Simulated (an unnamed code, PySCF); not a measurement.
Timings for C4H8O3: OLYP, PBE0 and more

C4H8O3 (SMILES CC1OCOCO1) has 15 atoms, and is taken here as neutral and with spin multiplicity 1. A TDDFT calculation at the PBE0/def2-SVPD level (213 basis functions) needed 31 s in PySCF, on 1 thread of an Intel Xeon Platinum 8488C (Sapphire Rapids).

Neighbour distances: C–O 1.40 to 1.41 Å, C–C 1.52 Å, C–H 1.09 to 1.12 Å. TDDFT calculations with polarisability, computed with PySCF 2.14.0 (with in-house routines). Settings: density fitting. Hardware for each run: 1 thread of an Intel Xeon Platinum 8488C (Sapphire Rapids).

Method  Basis                        Lowest singlet excitation (eV)  HOMO–LUMO gap (eV)  Wall time  Notes
OLYP    Sadlej pVTZ (240 functions)  5.76                            5.65                45 s       3 singlets and 5 triplets; Tamm–Dancoff
PBE0    def2-SVPD (213 functions)    7.80                            8.90                31 s       6 singlets and 2 triplets

No cost ratio is given, since the runs differ in settings.

Another geometry was used too. Neighbour distances: C–O 1.40 to 1.41 Å, C–C 1.53 Å, C–H 1.09 to 1.11 Å. Single point, run with the unnamed code. Settings: def2-SVP (138 functions); no search from other starts. r²SCAN-D4 result: energy −382.39307 hartree.

The r²SCAN-D4/def2-SVP run was launched with:
    dft run input.yaml --threads 4 --pin off --max-ram 7830MiB --events-out events.jsonl --progress --plain --runs-dir runs

Times are wall-clock times, each measured once on a host shared with other jobs, which makes it rough. Results belong to these settings; their convergence is not shown here.
